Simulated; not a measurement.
# Ga64As63Se: results and run times by method

The system is a supercell of composition Ga64As63Se. A run at the r²SCAN level (128 atoms, 1×1×1 shifted k mesh) took 32 s, on one NVIDIA GB200 GPU and 8 threads of an Arm Neoverse V2.

Cell: 128 atoms, edges of 16.009 Å, angles of 60°, 22.67 Å³ per atom. Single point with forces, populations and analysis of states, computed with an electronic-structure code. Settings: plane waves to 500 eV with PAW; a 1×1×1 shifted k mesh; spin-polarised; symmetry off. r²SCAN took 32 s on one NVIDIA GB200 GPU and 8 threads of an Arm Neoverse V2. Result: gap 0.06 eV, largest force 0.055 eV/Å, net moment 0.89 μB.

Starting cell: 128 atoms, edges of 16.009 Å, angles of 60°, 22.67 Å³ per atom. Its atoms' positions may differ from those above. Relaxation of the atoms, run with an electronic-structure code. Further output: populations. Settings: plane waves to 420 eV with PAW; a 1×1×1 shifted k mesh; spin-polarised; symmetry off. PBEsol took 21 s on one NVIDIA GB200 GPU and 8 threads of an Arm Neoverse V2. Result: no gap.

The r²SCAN run was launched with `dft run in.yaml --threads 8 --pin off --max-ram 118750MiB --runs-dir r --events-out ev --progress --plain --backend cuda --devices 0, --max-vram 170GiB`.

Each time is the wall time of a single run on a shared host, where other jobs can slow it. Other jobs may have used the GPU too. The times of the program are those of a development build of December 2026. With spin, its times can include a search for a lower state. Gaps lie between the cell's highest filled and lowest empty level on the k mesh. The 1×1×1 mesh is coarse, and a denser one would cost more. Some runs may not have reached the lowest state. The results hold for the settings shown, and need not be converged.
